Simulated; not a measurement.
How long does r²SCAN take for C5H10OSi?

C5H10OSi (SMILES C=CC=C([SiH3])OC) has 17 atoms, and is taken here as neutral and with spin multiplicity 1. A run at the r²SCAN-D4/def2-SVP level (152 basis functions) took 5.4 s, on 2 threads of an Intel Xeon at 2.5 GHz (Skylake/Cascade Lake).

Neighbour distances include: Si–C 1.90 Å, C–O 1.37 to 1.41 Å, C–C 1.33 to 1.44 Å, Si–H 1.46 to 1.47 Å. Single points, run with an electronic-structure code. Each one ran with 2 threads of an Intel Xeon at 2.5 GHz (Skylake/Cascade Lake).

Method     Basis                     Energy (hartree)  HOMO–LUMO gap (eV)  Wall time  Notes
r²SCAN-D4  def2-SVP (152 functions)  −560.72393        3.86                5.4 s      no search from other starts
HF         STO-3G (49 functions)     −552.22112        –                   1.1 s

No cost ratio is given, since the runs differ in settings.

The r²SCAN-D4/def2-SVP run was launched with:
    dft run input.yaml --threads 2 --pin off --max-ram 5220MiB --events-out events.jsonl --progress --plain --runs-dir runs

Each time is the wall time of a single run on a shared host, where other jobs can slow it. The program was a development build of December 2026, and later builds may differ in speed. Unless noted, its times include a search for a lower state from other starts. The results hold for the settings shown, and need not be converged.
